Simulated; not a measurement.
# RuSi2 at 2 levels of theory: results, times and hardware

The system is a crystal of composition RuSi2. A relaxation of cell and atoms at the r²SCAN level (3 atoms, 18×18×18 k mesh) needed 2.0 min, on 1 thread of a virtual AMD Turin (Zen 5).

Starting cell: 3 atoms, space group I4/mmm, edges of 4.375 Å, angles of 136.6°, 136.6° and 63.1°, 13.02 Å³ per atom. Relaxation of cell and atoms, run with an electronic-structure code. Further output: fields on a grid. Settings: plane waves to 500 eV with PAW; an 18×18×18 k mesh; no spin polarisation. r²SCAN took 2.0 min on 1 thread of a virtual AMD Turin (Zen 5). Result: relaxed volume 13.02 Å³/atom, no gap.

Starting cell: 3 atoms, space group I4/mmm, edges of 4.389 Å, angles of 137°, 137° and 62.4°, 12.94 Å³ per atom. Relaxation of cell and atoms, run with an electronic-structure code. Settings: plane waves to 420 eV with PAW; an 18×18×18 k mesh; no spin polarisation. PBEsol took 71 s on 1 thread of an Intel Xeon Platinum 8375C (Ice Lake). Result: relaxed volume 12.94 Å³/atom, no gap.

The r²SCAN run was launched with `dft run input.yaml --threads 1 --pin off --max-ram 2560MiB --backend cpu --events-out ev --progress --plain --runs-dir out`.

Each time is the wall time of a single run on a shared host, where other jobs can slow it. The program was a development build of December 2026, and later builds may differ in speed. The results hold for the settings shown, and need not be converged.
